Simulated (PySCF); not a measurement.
# C5H7FS: results and run times by method

C5H7FS (SMILES FCSC1=CCC1) has 14 atoms, and is taken here as neutral and with spin multiplicity 1. A TDDFT calculation at the PBE0/def2-SVPD level (206 basis functions) finished in 23 s in PySCF, on 1 thread of an Arm Neoverse V2. Every run below took under a minute.

Neighbour distances: C–S 1.75 to 1.82 Å, C–F 1.36 Å, C–C 1.33 to 1.55 Å, C–H 1.07 to 1.09 Å. TDDFT calculations with polarisability, computed with PySCF 2.14.0 (with in-house routines). Settings: density fitting. Each one ran with 1 thread of an Arm Neoverse V2.

| Method | Basis | Lowest singlet excitation (eV) | HOMO–LUMO gap (eV) | Wall time | Notes |
| --- | --- | --- | --- | --- | --- |
| PBE | aug-pcSseg-1 (252 functions) | 4.57 | 4.48 | 41 s | 3 singlets and 5 triplets |
| PBE0 | def2-SVPD (206 functions) | 5.27 | 6.54 | 23 s | 6 singlets and 2 triplets |

No cost ratio is given, since the runs differ in settings.

Times are wall-clock times, each measured once on a shared host, where other jobs can slow it. Results belong to these settings; their convergence is not shown here.
